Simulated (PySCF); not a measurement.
# Timings for C6H5I: M06-2X and ωB97X

C6H5I has 12 atoms, and is taken here as neutral and with spin multiplicity 1. A run at the ωB97X-D3(BJ)/def2-SVPD level (195 basis functions) needed 20 s in PySCF, on 1 thread of an Arm Neoverse V2. Every run below took under a minute.

Neighbour distances: C–C 1.38 to 1.39 Å, C–H 1.08 to 1.09 Å. No bond of normal length joins I and C6H5, which come within 2.83 Å. Single points, computed with PySCF 2.14.0 (with in-house routines). Settings: density fitting; core potential. Hardware for each run: 1 thread of an Arm Neoverse V2.

| Method | Basis | Energy (hartree) | HOMO–LUMO gap (eV) | Dipole (D) | Wall time |
| --- | --- | --- | --- | --- | --- |
| M06-2X | ma-def2-SVP (163 functions) | −528.92957 | 5.28 | 3.62 | 24 s |
| ωB97X-D3(BJ) | def2-SVPD (195 functions) | −529.31551 | 7.69 | 3.50 | 20 s |

No cost ratio is given, since the runs differ in settings.

Times are wall-clock times, each measured once on a shared host, where other jobs can slow it. Results belong to these settings; their convergence is not shown here.
